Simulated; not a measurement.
# Timings for TiHF3: PBE, PBE0 and more

TiHF3 has 5 atoms, and is taken here as neutral and with spin multiplicity 3, which need not be its ground state. A run at the PBE0-D4/def2-TZVP level (144 basis functions) finished in 4.2 s, on 4 threads of an Intel Xeon at 2.6 GHz. Every run below took under ten seconds.

Neighbour distances: Ti–F 1.76 Å, Ti–H 1.69 Å. Single points, computed with an electronic-structure code. Settings: def2-TZVP (144 functions); unrestricted; no search from other starts. Hardware for each run: 4 threads of an Intel Xeon at 2.6 GHz.

| Method | Energy (hartree) | Wall time | Notes |
| --- | --- | --- | --- |
| PBE-D4 | −1149.30204 | 2.9 s | started from an earlier run |
| r²SCAN-D4 | −1149.65219 | 5.5 s | started from an earlier run |
| PBE0-D4 | −1149.30923 | 4.2 s |  |

No ratio to PBE-D4 is drawn for r²SCAN-D4 or PBE0-D4, because of different settings or a start from an earlier run.

The PBE0-D4 run was launched with `dft run in.yaml --threads 4 --pin off --events-out ev --progress --plain --max-ram 3916MiB`.

Times are wall-clock times, each measured once on a host shared with other jobs, which makes it rough. The program was a development build of December 2026, and later builds may differ in speed. Results belong to these settings; their convergence is not shown here.
